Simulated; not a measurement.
# Timings for C5H7F3O: r²SCAN, CCSD(T) and more

C5H7F3O (SMILES CCC(F)C(O)=C(F)F) has 16 atoms, and is taken here as neutral and with spin multiplicity 1. A run at the CCSD(T)/def2-SVP level (161 basis functions) finished in 3.7 min, on 2 threads of an Arm Neoverse V1. Every run below took under five minutes.

Neighbour distances include: C–F 1.32 to 1.39 Å, C–O 1.36 Å, C–C 1.34 to 1.53 Å, O–H 0.97 Å. Single points, run with an electronic-structure code. Each one ran with 2 threads of an Arm Neoverse V1.
- MP2 (def2-TZVPP, 377 functions; 9 frozen orbitals): 35 s; energy −568.59638 hartree, correlation energy −1.80665 hartree
- CCSD(T) (def2-SVP, 161 functions; 9 frozen orbitals): 3.7 min; energy −567.61837 hartree, correlation energy −1.51177 hartree

No cost ratio is given, since the runs differ in settings.

Another geometry was used too. Neighbour distances include: C–F 1.33 to 1.38 Å, C–O 1.35 Å, C–C 1.33 to 1.53 Å, O–H 0.97 Å. Single point, computed with an electronic-structure code. Settings: def2-SVP (161 functions); no search from other starts. r²SCAN-D4 took 5.4 s on 2 threads of an Arm Neoverse V1. Result: energy −568.75032 hartree, HOMO–LUMO gap 5.53 eV.

The CCSD(T)/def2-SVP run was launched with `dft run input.yaml --threads 2 --pin off --max-ram 5220MiB --events-out events.jsonl --progress --plain --runs-dir runs`.

Times are wall-clock times, each measured once on a shared host, where other jobs can slow it. The times of the program are those of a development build of December 2026. Unless noted, its times include a search for a lower state from other starts. Results belong to these settings; their convergence is not shown here.
